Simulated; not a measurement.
# Timings for B2H3OF: PBE, CCSD(T) and more

B2H3OF has 7 atoms, and is taken here as neutral and with spin multiplicity 1. A run at the CCSD(T)/def2-TZVPP level (166 basis functions) finished in 16 s, on 2 threads of an AMD EPYC 9R45 (Zen 5). Every run below took under a minute.

Neighbour distances: B–O 1.20 Å, B–B 1.67 Å, F–H 0.93 Å, B–H 1.19 Å. No bond of normal length joins B2H2O and HF, which come within 1.72 Å. Single points, computed with an electronic-structure code. Settings: def2-TZVPP (166 functions). Each one ran with 2 threads of an AMD EPYC 9R45 (Zen 5).

| Method | Energy (hartree) | Correlation energy (hartree) | HOMO–LUMO gap (eV) | Wall time | Notes |
| --- | --- | --- | --- | --- | --- |
| PBE-D4 | −226.42269 | – | – | 0.71 s |  |
| r²SCAN-D4 | −226.56611 | – | – | 1.2 s |  |
| B3LYP-D4 | −226.70656 | – | – | 0.90 s |  |
| PBE0-D4 | −226.43216 | – | 6.21 | 0.95 s |  |
| ωB97M-V | −226.60940 | – | – | 2.5 s |  |
| CCSD(T) | −226.27255 | −0.73168 | – | 16 s | 4 frozen orbitals |

With matching settings and hardware, ωB97M-V took about 2.0 times as long as r²SCAN-D4, and CCSD(T) about 13 times. No ratio to r²SCAN-D4 is drawn for B3LYP-D4 or PBE0-D4, because of a very short run.

The CCSD(T) run was launched with `dft run in.yaml --threads 2 --pin off --events-out ev --progress --plain --max-ram 4352MiB`.

Times are wall-clock times, each measured once on a shared host, where other jobs can slow it. The program was a development build of December 2026, and later builds may differ in speed. Unless noted, its times include a search for a lower state from other starts. The results hold for the settings shown, and need not be converged.
